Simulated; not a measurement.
The cost of calculations on CH5InSi2

CH5InSi2 has 9 atoms, and is taken here as neutral and with spin multiplicity 1. A run at the r²SCAN-D4/def2-SVP level (101 basis functions) took 1.6 s, on 2 threads of an Intel Xeon Platinum 8375C (Ice Lake). Every run below took under ten seconds.

Neighbour distances: In–Si 2.81 to 2.86 Å, Si–C 1.76 Å, Si–H 1.48 to 1.49 Å, C–H 1.08 Å. No bond of normal length joins CH4InSi2 and H, which come within 2.32 Å. Single points, computed with an electronic-structure code. Each one ran with 2 threads of an Intel Xeon Platinum 8375C (Ice Lake).

Method     Basis                     Energy (hartree)  HOMO–LUMO gap (eV)  Wall time  Notes
r²SCAN-D4  def2-SVP (101 functions)  −809.86098        2.03                1.6 s      no search from other starts; core potential
HF         STO-3G (55 functions)     −6294.08210       –                   0.78 s

No ratio is drawn from the two times, since the runs differ in settings.

The r²SCAN-D4/def2-SVP run was launched with:
    dft run input.yaml --threads 2 --pin off --max-ram 4350MiB --events-out events.jsonl --progress --plain --runs-dir runs

Each time is the wall time of a single run on a shared host, where other jobs can slow it. The program was a development build of December 2026, and later builds may differ in speed. Unless noted, its times include a search for a lower state from other starts. The results hold for the settings shown, and need not be converged.
